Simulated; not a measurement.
The cost of calculations on In2Sb3O

The system is a crystal of composition In2Sb3O. A run at the r²SCAN level (6 atoms, 8×8×4 k mesh) finished in 60 s, on 1 thread of an Arm Neoverse V1. Every run below took under five minutes.

Cell: 6 atoms, space group P-4m2, edges of 3.881, 3.881 and 10.481 Å, angles of 90°, 26.31 Å³ per atom. Single points with forces and stress, run with an electronic-structure code. Settings: an 8×8×4 k mesh; no spin polarisation. Hardware for each run: 1 thread of an Arm Neoverse V1.

Method  Basis        Gap (eV)  Pressure (GPa)  Largest force (eV/Å)  Wall time  Notes
PBE     PAW, 420 eV  none      0.0             0.001                 3.5 min    also bands on a path, DOS, Bader charges, populations and fields on a grid
r²SCAN  PAW, 500 eV  none      −1.6            0.189                 60 s

No ratio is drawn from the two times, since the runs differ in settings.

The r²SCAN run was launched with:
    dft run input.yaml --threads 1 --pin off --max-ram 2560MiB --backend cpu --events-out ev --progress --plain --runs-dir out

Each time is the wall time of a single run on a shared host, where other jobs can slow it. The times of the program are those of a development build of December 2026. The results hold for the settings shown, and need not be converged.
